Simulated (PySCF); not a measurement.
# Timings for C3H8AlNO: PBE, B3LYP and more

C3H8AlNO (SMILES [H]N=[C]1C[O+](C)[AlH2-]1) has 14 atoms, and is taken here as neutral and with spin multiplicity 1. An NMR calculation at the B3LYP/pcSseg-1 level (149 basis functions) took 14 s in PySCF, on 1 thread of an Arm Neoverse V2. Every run below took under a minute.

Neighbour distances include: Al–O 2.04 Å, Al–C 2.02 Å, C–O 1.41 to 1.44 Å, C–N 1.27 Å. NMR calculations, computed with PySCF 2.14.0 (with in-house routines). Settings: pcSseg-1 (149 functions); density fitting.

| Method | Mean C shielding (ppm) | Mean H shielding (ppm) | HOMO–LUMO gap (eV) | Wall time | Hardware |
| --- | --- | --- | --- | --- | --- |
| KT3 | 67.8 | 26.48 | 3.95 | 19 s | 1 thread, Arm Neoverse V2 |
| PBE | 57.8 | 26.16 | 3.68 | 19 s | 1 thread, Arm Neoverse V2 |
| B3LYP | 56.8 | 26.52 | 5.67 | 14 s | 1 thread, Arm Neoverse V2 |
| PBE0 | 63.2 | 26.35 | 6.11 | 20 s | 1 thread, Arm Neoverse V1 |

With matching settings and hardware, B3LYP took about 0.75 times as long as PBE. A ratio under one can come from fewer iterations or a quieter host. No ratio to PBE is drawn for PBE0, since the runs differ in hardware.

Each time is the wall time of a single run on a host shared with other jobs, which makes it rough. The results hold for the settings shown, and need not be converged.
